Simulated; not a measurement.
# CH6O4Si at 2 levels of theory: results, times and hardware

CH6O4Si has 12 atoms, and is taken here with a charge of +1 and with spin multiplicity 2. A run at the PBE0/def2-SVPD level (184 basis functions) took 27 s, on 2 threads of an Arm Neoverse V2. Every run below took under a minute.

Neighbour distances: Si–O 1.64 to 1.65 Å, C–O 1.40 Å, O–H 0.96 Å, C–H 1.10 Å. Single point, computed with an electronic-structure code. Settings: def2-SVPD (184 functions); unrestricted. PBE0 took 27 s on 2 threads of an Arm Neoverse V2. Result: energy −631.09290 hartree.

Another geometry was used too. Neighbour distances: Si–O 1.63 Å, C–O 1.41 Å, O–H 0.96 Å, C–H 1.09 to 1.10 Å. Single point with forces, run with an electronic-structure code. Settings: 6-31++G** (148 functions); restricted open-shell. PBE took 12 s on 4 threads of an Arm Neoverse V2. Result: energy −631.40216 hartree.

The PBE0/def2-SVPD run was launched with `dft run input.yaml --threads 2 --pin off --max-ram 5220MiB --events-out events.jsonl --progress --plain --runs-dir runs`.

Times are wall-clock times, each measured once on a shared host, where other jobs can slow it. The times of the program are those of a development build of December 2026. Unless noted, its times include a search for a lower state from other starts. Results belong to these settings; their convergence is not shown here.
